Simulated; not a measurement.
# Sn17AsH28: results and run times by method

Sn17AsH28 has 46 atoms, and is taken here with a charge of −1 and with spin multiplicity 3, which need not be its ground state. A run at the B2PLYP/def2-SVP level (614 basis functions) took 19 s, on one NVIDIA H100 GPU and 4 threads of an AMD EPYC 7R13 (Zen 3), building on an earlier run.

Neighbour distances: Sn–Sn 2.81 to 3.08 Å, Sn–As 2.67 Å, Sn–H 1.74 to 1.78 Å, As–H 1.55 Å. Single points, computed with an electronic-structure code. Settings: def2-SVP (614 functions); unrestricted; no search from other starts; density fitting; core potential; started from an earlier run. Hardware for each run: one NVIDIA H100 GPU and 4 threads of an AMD EPYC 7R13 (Zen 3).

| Method | Energy (hartree) | Wall time | Notes |
| --- | --- | --- | --- |
| PBE-D4 | −5895.43700 | 6.5 s |  |
| B97M-V | −5895.36755 | 14 s |  |
| r²SCAN-D4 | −5897.17383 | 8.5 s |  |
| PBE0-D4 | −5895.70141 | 9.5 s |  |
| B2PLYP | −5890.60578 | 19 s | 77 frozen orbitals |

No ratio to PBE-D4 is drawn for the higher levels, because of a start from an earlier run. A busy host probably lengthened the run of B97M-V.

The B2PLYP run was launched with `dft run in.yaml --threads 4 --pin off --events-out ev --progress --plain --max-ram 46080MiB --backend cuda --devices 0, --max-vram 37GiB`.

Times are wall-clock times, each measured once on a shared host, where other jobs can slow it. Other jobs may have used the GPU too. The times of the program are those of a development build of December 2026. Results belong to these settings; their convergence is not shown here.
